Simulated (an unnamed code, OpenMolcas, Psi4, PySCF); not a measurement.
How long does CCSD(T) take for MoO3?

MoO3 (SMILES [O]=[Mo](=[O])=[O]) has 4 atoms, and is taken here as neutral and with spin multiplicity 3, which need not be its ground state. A run at the CCSD(T)/def2-SVPD level (103 basis functions) needed 7.3 min in the unnamed code, on 1 thread of an Arm Neoverse V1.

Neighbour distances: Mo–O 1.69 Å. Single points, run with the unnamed code. Settings: def2-SVPD (103 functions); unrestricted; core potential. Hardware for each run: 1 thread of an Arm Neoverse V1.

Method   Energy (hartree)  Correlation energy (hartree)  Wall time  Notes
PBE      −293.52833        –                             41 s
revPBE   −293.71395        –                             55 s
r²SCAN   −293.63388        –                             1.9 min
HF       −291.86283        –                             47 s
B3LYP    −293.70507        –                             80 s
PBE0     −293.42899        –                             40 s
ωB97M-V  −293.51204        –                             4.5 min
MP2      −292.80694        −0.94411                      44 s       3 frozen orbitals
CCSD(T)  −292.84447        −0.98164                      7.3 min    3 frozen orbitals

No ratio to PBE is drawn for the higher levels, because of different settings or searches for a lower state. ⟨S²⟩ of the unrestricted determinant reaches 2.27, against 2.00 for a pure spin state. MP2 gives 96 % of the correlation energy of CCSD(T). The T1 diagnostic reaches 0.049, so coupled cluster is less dependable here than usual.

The geometry is the same as above. Single points, run with Psi4 1.11. Settings: def2-SVPD (103 functions); unrestricted; core potential.

Method  Energy (hartree)  Correlation energy (hartree)  Dipole (D)  Hardware                                             Notes
SVWN5   −292.02322        –                             1.81        1 thread, AMD EPYC 7R43 (Zen 3)
TPSS    −293.73858        –                             1.93        1 thread, AMD EPYC 7R43 (Zen 3)
HF      −291.86281        –                             3.63        1 thread, AMD EPYC 7R43 (Zen 3)                      also forces
HSE06   −293.44957        –                             2.54        1 thread, Intel Xeon 6975P-C (Granite Rapids)
B2PLYP  −293.38303        –                             –           1 thread, Intel Xeon Platinum 8259CL (Cascade Lake)  3 frozen orbitals; density fitting for correlation
MP2     −292.80694        −0.94411                      –           1 thread, AMD EPYC 7R43 (Zen 3)                      3 frozen orbitals
MP3     −292.72718        −0.86435                      –           1 thread, Intel Xeon Platinum 8259CL (Cascade Lake)  3 frozen orbitals

⟨S²⟩ of the unrestricted determinant reaches 2.27, against 2.00 for a pure spin state.

The geometry is the same as above. Single points, run with OpenMolcas 26.06. Settings: core potential. Each run used 1 thread of an Arm Neoverse V2.

Method  Basis                      Energy (hartree)  Dipole (D)  Notes
PBE     def2-SVPD (103 functions)  −293.52833        1.83        unrestricted
r²SCAN  def2-SVPD (103 functions)  −293.63386        1.99        unrestricted
HF      def2-SVPD (103 functions)  −291.83933        3.12        unrestricted
PBE0    def2-SVPD (103 functions)  −293.42694        2.26        unrestricted
CCSD    def2-SV(P) (66 functions)  −292.58038        –           3 frozen orbitals; restricted open-shell

⟨S²⟩ of the unrestricted determinant reaches 2.46, against 2.00 for a pure spin state.

The geometry is the same as above. Single points, computed with PySCF 2.14.0. Settings: def2-SVPD (103 functions); unrestricted; core potential.

Method  Energy (hartree)  Dipole (D)  Hardware                   Notes
SVWN5   −292.02322        1.81        1 thread, Arm Neoverse V1
r²SCAN  −293.63387        1.99        1 thread, Arm Neoverse V1
PBE0    −293.42261        2.16        1 thread, Arm Neoverse V1
B2PLYP  −293.37984        –           1 thread, Arm Neoverse V2  3 frozen orbitals

The CCSD(T)/def2-SVPD run was launched with:
    dft run in.yaml --threads 1 --pin off --max-ram 3480MiB --events-out events.jsonl --progress --plain --runs-dir runs

Times are wall-clock times, each measured once on a host shared with other jobs, which makes it rough. The times of the unnamed code are those of a development build of December 2026. Unless noted, its times include a search for a lower state from other starts. Results belong to these settings; their convergence is not shown here.
